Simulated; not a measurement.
# How long does RPA@PBE take for CBSi?

CBSi has 3 atoms, and is taken here with a charge of +1 and with spin multiplicity 1. A run at the RPA@PBE/cc-pVTZ level (94 basis functions) needed 24 s, on 1 thread of an AMD EPYC 7R13 (Zen 3). Every run below took under a minute.

Neighbour distances: Si–C 1.68 Å, B–C 1.37 Å. Single points, computed with an electronic-structure code. Settings: unrestricted.

| Method | Basis | Energy (hartree) | Correlation energy (hartree) | Wall time | Hardware | Notes |
| --- | --- | --- | --- | --- | --- | --- |
| PBE | cc-pVTZ (94 functions) | −351.69547 | – | 16 s | 1 thread, AMD EPYC 7R13 (Zen 3) |  |
| r²SCAN | cc-pVTZ (94 functions) | −351.86458 | – | 43 s | 1 thread, AMD EPYC 7R13 (Zen 3) | also forces |
| HF | cc-pVTZ (94 functions) | −351.04990 | – | 4.9 s | 1 thread, AMD EPYC 7R13 (Zen 3) |  |
| B3LYP | cc-pVTZ (94 functions) | −351.95671 | – | 16 s | 1 thread, AMD EPYC 7R13 (Zen 3) |  |
| CAM-B3LYP | cc-pVTZ (94 functions) | −351.89521 | – | 14 s | 1 thread, AMD EPYC 7R13 (Zen 3) |  |
| PBE0 | cc-pVTZ (94 functions) | −351.72315 | – | 12 s | 1 thread, AMD EPYC 7R13 (Zen 3) | also forces |
| B2PLYP | cc-pVTZ (94 functions) | −351.75779 | – | 15 s | 1 thread, AMD EPYC 7R13 (Zen 3) | 7 frozen orbitals |
| B2PLYP | def2-QZVPP (184 functions) | −351.77358 | – | 7.0 s | 1 × NVIDIA H100 + 2 threads, AMD EPYC 7R13 (Zen 3) | 7 frozen orbitals |
| RPA@PBE | cc-pVTZ (94 functions) | −351.48221 | −0.52658 | 24 s | 1 thread, AMD EPYC 7R13 (Zen 3) | 7 frozen orbitals |

No ratio to PBE/cc-pVTZ is drawn for the higher levels, because of different hardware or settings or searches for a lower state. ⟨S²⟩ of the unrestricted determinant reaches 1.06, against 0.00 for a pure spin state.

The RPA@PBE/cc-pVTZ run was launched with `dft run in.yaml --threads 1 --pin off --events-out ev --progress --plain --max-ram 4096MiB --backend cpu`.

Times are wall-clock times, each measured once on a host shared with other jobs, which makes it rough. Other jobs may have used the GPU too. The times of the program are those of a development build of December 2026. Unless noted, its times include a search for a lower state from other starts. The results hold for the settings shown, and need not be converged.
